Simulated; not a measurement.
# Timings for Li6H5: PBE, CCSD(T) and more

Li6H5 has 11 atoms, and is taken here with a charge of +1 and with spin multiplicity 1. A run at the CCSD(T)/def2-TZVPP level (184 basis functions) took 20 s, on 4 threads of an Arm Neoverse V2, building on an earlier run.

Neighbour distances: Li–Li 2.51 to 3.17 Å, Li–H 1.71 to 1.90 Å. Single points, run with an electronic-structure code. Settings: no search from other starts; started from an earlier run. Hardware for each run: 4 threads of an Arm Neoverse V2.

| Method | Basis | Energy (hartree) | Correlation energy (hartree) | HOMO–LUMO gap (eV) | Wall time | Notes |
| --- | --- | --- | --- | --- | --- | --- |
| LDA | def2-TZVP (114 functions) | −47.13644 | – | 3.88 | 0.50 s |  |
| PBE-D4 | def2-TZVP (114 functions) | −47.87673 | – | 3.95 | 0.80 s | also forces |
| r²SCAN-D4 | def2-TZVP (114 functions) | −48.00018 | – | 4.73 | 1.5 s |  |
| PBE0-D4 | def2-TZVP (114 functions) | −47.91306 | – | 5.74 | 0.80 s |  |
| ωB97M-V | def2-TZVP (114 functions) | −47.96856 | – | 8.98 | 3.2 s |  |
| CCSD(T) | def2-TZVPP (184 functions) | −47.94082 | −0.40436 | – | 20 s | no frozen orbitals |

No ratio to PBE-D4/def2-TZVP is drawn for the higher levels, since the runs differ in settings.

The CCSD(T)/def2-TZVPP run was launched with `dft run in.yaml --threads 4 --pin off --events-out ev --progress --plain --max-ram 3916MiB`.

Times are wall-clock times, each measured once on a host shared with other jobs, which makes it rough. The times of the program are those of a development build of December 2026. Results belong to these settings; their convergence is not shown here.
